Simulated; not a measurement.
Zn2AlSbH12O12 at 2 levels of theory: results, times and hardware

The system is a periodic cell of composition Zn2AlSbH12O12. A run at the r²SCAN level (28 atoms, 5×5×2 k mesh) needed 76 s, on 1 thread of an Intel Xeon Platinum 8259CL (Cascade Lake). Every run below took under five minutes.

Cell: 28 atoms, space group P-3, edges of 5.455, 5.455 and 9.901 Å, angles of 90°, 90° and 120°, 9.11 Å³ per atom. Single points with forces, stress, populations and field gradients, computed with an electronic-structure code. Settings: a 5×5×2 k mesh; no spin polarisation. Each one ran with 1 thread of an Intel Xeon Platinum 8259CL (Cascade Lake).

Method  Basis        Gap (eV)  Pressure (GPa)  Largest force (eV/Å)  Wall time  Notes
PBE     PAW, 420 eV  2.65      0.1             0.099                 37 s
r²SCAN  PAW, 500 eV  3.24      −4.8            0.630                 76 s       also fields on a grid

No cost ratio is given, since the runs differ in settings.

The r²SCAN run was launched with:
    dft run input.yaml --threads 1 --pin off --max-ram 2560MiB --backend cpu --events-out ev --progress --plain --runs-dir out

Each time is the wall time of a single run on a host shared with other jobs, which makes it rough. The times of the program are those of a development build of December 2026. Gaps are read on the k mesh, which can miss the band edges. Results belong to these settings; their convergence is not shown here.
